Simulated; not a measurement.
# CH4BGaO at 2 levels of theory: results, times and hardware

CH4BGaO (SMILES [GaH2][CH]1BO1) has 8 atoms, and is taken here as neutral and with spin multiplicity 3, which need not be its ground state. A run at the r²SCAN-D3(BJ)/def2-mTZVP level (110 basis functions) finished in 7.5 s, on 2 threads of an Intel Xeon Platinum 8488C (Sapphire Rapids). Every run below took under a minute.

Neighbour distances include: Ga–C 1.95 Å, C–O 1.54 Å, B–O 1.32 Å, B–C 1.52 Å. Single points, computed with an electronic-structure code. Settings: unrestricted. Hardware for each run: 2 threads of an Intel Xeon Platinum 8488C (Sapphire Rapids).
- SVWN5 (pcseg-2, 189 functions): 14 s; energy −2061.15261 hartree
- r²SCAN-D3(BJ) (def2-mTZVP, 110 functions; density fitting; scalar-relativistic; also forces): 7.5 s; energy −2080.34777 hartree, dipole 2.65 D

No ratio is drawn from the two times, since the runs differ in settings.

The r²SCAN-D3(BJ)/def2-mTZVP run was launched with `dft run in.yaml --threads 2 --pin off --events-out ev --progress --plain --max-ram 4352MiB`.

Times are wall-clock times, each measured once on a host shared with other jobs, which makes it rough. The times of the program are those of a development build of December 2026. Unless noted, its times include a search for a lower state from other starts. The results hold for the settings shown, and need not be converged.
